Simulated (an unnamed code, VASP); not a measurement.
# Cr2Au at 2 levels of theory: results, times and hardware

The system is a crystal of composition Cr2Au. A run at the r²SCAN level (3 atoms, 4×4×4 k mesh) took 14 s in the unnamed code, on 1 thread of an Arm Neoverse V1.

Cell: 3 atoms, space group Fm-3m, edges of 4.356 Å, angles of 60°, 19.49 Å³ per atom. Single point with populations, computed with VASP 6.6.1. Settings: plane waves to 500 eV with PAW (Au, Cr_pv); a 12×12×12 k mesh; spin-polarised; PBEsol with 1 MPI rank on an Intel Xeon Platinum 8375C (Ice Lake). Result: no gap, pressure 0.0 GPa, net moment 8.34 μB.

Another cell: 3 atoms, space group Fm-3m, edges of 4.835 Å, angles of 60°, 26.64 Å³ per atom. Single point with forces, stress and populations, run with the unnamed code. Settings: plane waves to 500 eV with PAW; a 4×4×4 k mesh; spin-polarised. r²SCAN took 14 s on 1 thread of an Arm Neoverse V1. Result: no gap, pressure −10.1 GPa, net moment 9.29 μB.

The r²SCAN run was launched with `dft run input.yaml --threads 1 --pin off --max-ram 2560MiB --backend cpu --events-out ev --progress --plain --runs-dir out`.

Each time is the wall time of a single run on a shared host, where other jobs can slow it. The unnamed code was a development build of December 2026, and later builds may differ in speed. Some runs may not have reached the lowest state. Results belong to these settings; their convergence is not shown here.
